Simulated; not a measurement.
# The cost of calculations on CuSiNH2OF2

CuSiNH2OF2 has 8 atoms, and is taken here as neutral and with spin multiplicity 3, which need not be its ground state. A run at the PBE0/def2-SVPD level (163 basis functions) finished in 13 s, on 2 threads of an Intel Xeon 6975P-C (Granite Rapids). Every run below took under a minute.

Neighbour distances include: Cu–Si 2.55 Å, Cu–O 1.98 Å, Cu–N 2.13 Å, Si–F 1.62 Å. Single point, run with an electronic-structure code. Settings: def2-SVPD (163 functions); unrestricted. PBE0 took 13 s on 2 threads of an Intel Xeon 6975P-C (Granite Rapids). Result: energy −2259.77636 hartree.

Another geometry was used too. Neighbour distances include: Cu–Si 2.57 Å, Cu–O 1.93 Å, Cu–N 2.12 Å, Si–F 1.60 Å. Single point, computed with an electronic-structure code. Settings: def2-SVP (115 functions); unrestricted; no search from other starts. r²SCAN-D4 took 3.6 s on 2 threads of an Intel Xeon 6975P-C (Granite Rapids). Result: energy −2260.25818 hartree.

The PBE0/def2-SVPD run was launched with `dft run input.yaml --threads 2 --pin off --max-ram 4350MiB --events-out events.jsonl --progress --plain --runs-dir runs`.

Each time is the wall time of a single run on a host shared with other jobs, which makes it rough. The times of the program are those of a development build of December 2026. Unless noted, its times include a search for a lower state from other starts. Results belong to these settings; their convergence is not shown here.
